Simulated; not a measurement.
# Si11: results and run times by method

Si11 has 11 atoms, and is taken here with a charge of −1 and with spin multiplicity 2. A run at the RPA@PBE/def2-SVPD level (264 basis functions) took 24 s, on 4 threads of an Arm Neoverse V2, building on an earlier run.

Neighbour distances: Si–Si 2.25 to 2.74 Å. Single points, run with an electronic-structure code. Settings: unrestricted; no search from other starts. Each run used 4 threads of an Arm Neoverse V2.

| Method | Basis | Energy (hartree) | Correlation energy (hartree) | Wall time | Notes |
| --- | --- | --- | --- | --- | --- |
| PBE-D4 | def2-SVPD (264 functions) | −3181.98285 | – | 16 s | started from an earlier run |
| r²SCAN-D4 | def2-SVP (198 functions) | −3183.22138 | – | 26 s | started from an earlier run |
| HF | 6-31G (143 functions) | −3177.59939 | – | 8.5 s |  |
| B3LYP-D4 | 6-31G (143 functions) | −3184.25357 | – | 11 s |  |
| PBE0-D4 | def2-SVPD (264 functions) | −3182.22642 | – | 38 s | started from an earlier run |
| MP2 | def2-SVPD (264 functions) | −3178.22891 | −1.13583 | 36 s | 55 frozen orbitals; started from an earlier run |
| RPA@PBE | def2-SVPD (264 functions) | −3178.79548 | −1.81222 | 24 s | 55 frozen orbitals; started from an earlier run |

With matching settings and hardware, B3LYP-D4/6-31G took about 1.3 times as long as HF/6-31G. No ratio to HF/6-31G is drawn for PBE0-D4/def2-SVPD, MP2/def2-SVPD or RPA@PBE/def2-SVPD, since the runs differ in settings. ⟨S²⟩ of the unrestricted determinant reaches 1.69, against 0.75 for a pure spin state.

The RPA@PBE/def2-SVPD run was launched with `dft run in.yaml --threads 4 --pin off --events-out ev --progress --plain --max-ram 6963MiB`.

Times are wall-clock times, each measured once on a shared host, where other jobs can slow it. The times of the program are those of a development build of December 2026. The results hold for the settings shown, and need not be converged.
